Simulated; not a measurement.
# VP2H6Br2 at 3 levels of theory: results, times and hardware

VP2H6Br2 has 11 atoms, and is taken here with a charge of −1 and with spin multiplicity 5, which need not be its ground state. A run at the PBE0-D4/def2-TZVPD level (302 basis functions) finished in 41 s, on 4 threads of an Intel Xeon 6975P-C (Granite Rapids). Every run below took under a minute.

Neighbour distances: V–Br 2.40 to 2.46 Å, V–P 2.45 to 2.46 Å, P–H 1.42 Å. Single points, run with an electronic-structure code. Settings: def2-TZVPD (302 functions); unrestricted; no search from other starts. Each run used 4 threads of an Intel Xeon 6975P-C (Granite Rapids).

| Method | Energy (hartree) | Wall time | Notes |
| --- | --- | --- | --- |
| PBE-D4 | −6777.49887 | 6.0 s | started from an earlier run |
| r²SCAN-D4 | −6778.70875 | 13 s | started from an earlier run |
| PBE0-D4 | −6777.75405 | 41 s |  |

No ratio to PBE-D4 is drawn for r²SCAN-D4 or PBE0-D4, because of different settings or a start from an earlier run. The highest filled level lies above zero in at least one run, where the extra charge is then held only by the finite basis.

The PBE0-D4 run was launched with `dft run in.yaml --threads 4 --pin off --events-out ev --progress --plain --max-ram 8704MiB`.

Times are wall-clock times, each measured once on a shared host, where other jobs can slow it. The times of the program are those of a development build of December 2026. Results belong to these settings; their convergence is not shown here.
